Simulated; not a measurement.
# BGeSiH at 3 levels of theory: results, times and hardware

BGeSiH has 4 atoms, and is taken here as neutral and with spin multiplicity 1. A geometry optimisation at the PBE0/def2-TZVP level (122 basis functions) took 41 s, on 1 thread of an AMD EPYC 9R45 (Zen 5). Every run below took under a minute.

Neighbour distances: B–Ge 1.92 Å, B–Si 1.89 Å, B–H 1.18 Å. Single points, run with an electronic-structure code. Each run used 1 thread of an AMD EPYC (Zen 3).
- r²SCAN-D4 (def2-SVP, 69 functions; no search from other starts): 4.2 s; energy −2391.40047 hartree, HOMO–LUMO gap 0.88 eV
- HF (STO-3G, 33 functions): 1.4 s; energy −2362.11081 hartree

No ratio is drawn from the two times, since the runs differ in settings.

Neighbour distances at the start: B–Ge 1.92 Å, B–Si 1.89 Å, B–H 1.18 Å. Geometry optimisation, run with an electronic-structure code. Settings: def2-TZVP (122 functions). PBE0 took 41 s on 1 thread of an AMD EPYC 9R45 (Zen 5). Result: energy −2391.44993 hartree, dipole 0.29 D.

The PBE0/def2-TZVP run was launched with `dft run in.yaml --threads 1 --pin off --events-out ev --progress --plain --max-ram 2176MiB`.

Times are wall-clock times, each measured once on a shared host, where other jobs can slow it. The times of the program are those of a development build of December 2026. Unless noted, its times include a search for a lower state from other starts. The results hold for the settings shown, and need not be converged.
